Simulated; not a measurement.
C2HAlB: results and run times by method

C2HAlB (SMILES [BH-]1=[C]2[Al+][C-]12) has 5 atoms, and is taken here with a charge of −1 and with spin multiplicity 3, which need not be its ground state. A run at the PBE0/def2-TZVPD level (163 basis functions) finished in 5.4 s, on 1 thread of an Intel Xeon 6975P-C (Granite Rapids).

Neighbour distances: Al–C 2.00 Å, C–C 1.45 Å, B–C 1.48 Å, B–H 1.20 Å. Single point, run with an electronic-structure code. Settings: def2-TZVPD (163 functions); unrestricted. PBE0 took 5.4 s on 1 thread of an Intel Xeon 6975P-C (Granite Rapids). Result: energy −343.74659 hartree.

Another geometry was used too. Neighbour distances: Al–C 2.01 Å, C–C 1.50 Å, B–C 1.49 Å, B–H 1.20 Å. Single point, run with an electronic-structure code. Settings: def2-SVPD (92 functions); unrestricted; no search from other starts. r²SCAN-D4 took 2.1 s on 1 thread of an Intel Xeon 6975P-C (Granite Rapids). Result: energy −343.71612 hartree.

The PBE0/def2-TZVPD run was launched with:
    dft run input.yaml --threads 1 --pin off --max-ram 2610MiB --events-out events.jsonl --progress --plain --runs-dir runs

Times are wall-clock times, each measured once on a host shared with other jobs, which makes it rough. The times of the program are those of a development build of December 2026. Unless noted, its times include a search for a lower state from other starts. The results hold for the settings shown, and need not be converged.
